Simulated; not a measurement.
# CHLiOSi: results and run times by method

CHLiOSi has 5 atoms, and is taken here as neutral and with spin multiplicity 3, which need not be its ground state. A run at the CCSD(T)/def2-TZVPP level (137 basis functions) needed 36 s, on 1 thread of an Intel Xeon 6975P-C (Granite Rapids).

Neighbour distances include: Si–C 1.85 Å, Li–Si 2.51 Å, C–O 1.29 Å, Li–O 1.79 Å. Single points, computed with an electronic-structure code. Settings: unrestricted. Each one ran with 1 thread of an Intel Xeon at 2.5 GHz (Skylake/Cascade Lake).

| Method | Basis | Energy (hartree) | Wall time | Notes |
| --- | --- | --- | --- | --- |
| r²SCAN-D4 | def2-SVP (60 functions) | −410.61486 | 6.3 s | no search from other starts |
| HF | STO-3G (25 functions) | −404.73099 | 2.8 s |  |

No ratio is drawn from the two times, since the runs differ in settings. ⟨S²⟩ of the unrestricted determinant reaches 2.29, against 2.00 for a pure spin state. A busy host probably lengthened the runs of r²SCAN-D4/def2-SVP and HF/STO-3G.

Another geometry was used too. Neighbour distances include: Si–C 1.91 Å, Li–Si 2.64 Å, C–O 1.28 Å, Li–O 1.79 Å. Single point, computed with an electronic-structure code. Settings: def2-TZVPP (137 functions); unrestricted. CCSD(T) (7 frozen orbitals) took 36 s on 1 thread of an Intel Xeon 6975P-C (Granite Rapids). Result: energy −410.26308 hartree, correlation energy −0.55158 hartree.

The CCSD(T)/def2-TZVPP run was launched with `dft run input.yaml --threads 1 --pin off --max-ram 2610MiB --events-out events.jsonl --progress --plain --runs-dir runs`.

Times are wall-clock times, each measured once on a shared host, where other jobs can slow it. The program was a development build of December 2026, and later builds may differ in speed. Unless noted, its times include a search for a lower state from other starts. Results belong to these settings; their convergence is not shown here.
